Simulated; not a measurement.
# Timings for CV: PBE, CCSDTQ and more

CV has 2 atoms, and is taken here with a charge of +1 and with spin multiplicity 1. A run at the CCSDTQ/def2-SVP level (45 basis functions) took 10 s, on one NVIDIA H100 GPU and 2 threads of an AMD EPYC 7R13 (Zen 3). Every run below took under a minute.

Neighbour distances: V–C 1.57 Å. Single points, computed with an electronic-structure code. Settings: def2-SVP (45 functions).

| Method | Energy (hartree) | Correlation energy (hartree) | Wall time | Hardware | Notes |
| --- | --- | --- | --- | --- | --- |
| LDA | −978.96773 | – | 4.5 s | 1 thread, AMD EPYC 7R13 (Zen 3) | unrestricted |
| PBE | −981.20200 | – | 11 s | 1 thread, AMD EPYC 7R13 (Zen 3) | unrestricted |
| r²SCAN | −981.41690 | – | 26 s | 1 thread, AMD EPYC 7R13 (Zen 3) | unrestricted; also forces |
| HF | −980.15989 | – | 4.3 s | 1 thread, AMD EPYC 7R13 (Zen 3) | unrestricted |
| B3LYP | −981.47326 | – | 12 s | 1 thread, AMD EPYC 7R13 (Zen 3) | unrestricted |
| PBE0 | −981.19846 | – | 11 s | 1 thread, AMD EPYC 7R13 (Zen 3) | unrestricted; also forces |
| ωB97M-V | −981.37683 | – | 29 s | 1 thread, AMD EPYC 7R13 (Zen 3) | unrestricted; also forces |
| B2PLYP | −981.14359 | – | 13 s | 1 thread, AMD EPYC 7R13 (Zen 3) | 10 frozen orbitals; unrestricted |
| RPA@PBE | −980.48800 | −0.46692 | 14 s | 1 thread, AMD EPYC 7R13 (Zen 3) | 10 frozen orbitals; unrestricted |
| CCSDT(Q) | −980.39348 | −0.35172 | 13 s | 1 thread, AMD EPYC 7R13 (Zen 3) | 10 frozen orbitals |
| CCSDTQ | −980.39075 | −0.34899 | 10 s | 1 × NVIDIA H100 + 2 threads, AMD EPYC 7R13 (Zen 3) | 10 frozen orbitals |

No ratio to PBE is drawn for the higher levels, because of different hardware or settings or searches for a lower state. ⟨S²⟩ of the unrestricted determinant reaches 2.32, against 0.00 for a pure spin state.

The CCSDTQ run was launched with `dft run in.yaml --threads 2 --pin off --events-out ev --progress --plain --max-ram 16896MiB --backend cuda --devices 0, --max-vram 18GiB`.

Each time is the wall time of a single run on a shared host, where other jobs can slow it. Other jobs may have used the GPU too. The times of the program are those of a development build of December 2026. Unless noted, its times include a search for a lower state from other starts. The results hold for the settings shown, and need not be converged.
